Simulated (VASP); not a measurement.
# Timings for LaPb: PBE and r²SCAN

The system is a crystal of composition LaPb. A run at the r²SCAN level (2 atoms, 9×9×9 k mesh) finished in 2.3 min in VASP, with 1 MPI rank on an Intel Xeon.

Cell: 2 atoms, space group Fm-3m, edges of 4.591 Å, angles of 60°, 34.21 Å³ per atom. Single point with fields on a grid, run with VASP 6.6.1. Settings: plane waves to 550 eV with PAW (La, Pb_d); a 9×9×9 k mesh; no spin polarisation. r²SCAN took 2.3 min with 1 MPI rank on an Intel Xeon. Result: no gap, pressure 3.5 GPa.

The time of r²SCAN includes a first step with PBE, which took 26 s.

Another cell: 2 atoms, space group Fm-3m, edges of 4.563 Å, angles of 60°, 33.58 Å³ per atom. Single point, computed with VASP 6.6.1. Settings: plane waves to 500 eV with PAW (La, Pb_d); a 9×9×9 k mesh; no spin polarisation. PBE took 29 s with 1 MPI rank on an Intel Xeon. Result: no gap, pressure 4.6 GPa.

Each step of the r²SCAN run was launched with `mpirun -np 1 vasp_std > vasp.out`.

Times are wall-clock times, each measured once on a host shared with other jobs, which makes it rough. Results belong to these settings; their convergence is not shown here.
